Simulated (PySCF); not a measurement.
# What WP04 and PBE0 cost for C11H16O2

C11H16O2 (SMILES C#CC1CCC2(COC)OC12CC) has 29 atoms, and is taken here as neutral and with spin multiplicity 1. An NMR calculation at the PBE0/pcSseg-1 level (301 basis functions) needed 68 s in PySCF, on 2 threads of an AMD EPYC 7B13 (Zen 3). Every run below took under five minutes.

Neighbour distances: C–O 1.39 to 1.42 Å, C–C 1.21 to 1.54 Å, C–H 1.07 to 1.11 Å. NMR calculations, computed with PySCF 2.14.0 (with in-house routines). Settings: pcSseg-1 (301 functions); density fitting. Hardware for each run: 2 threads of an AMD EPYC 7B13 (Zen 3).
- PBE0 (also field gradients and fields on a grid): 68 s; mean C shielding 134.0 ppm, mean H shielding 29.18 ppm, HOMO–LUMO gap 8.38 eV
- WP04: 52 s; mean C shielding 121.5 ppm, mean H shielding 29.53 ppm, HOMO–LUMO gap 7.50 eV

No cost ratio is given, since the runs differ in settings.

Each time is the wall time of a single run on a shared host, where other jobs can slow it. The results hold for the settings shown, and need not be converged.
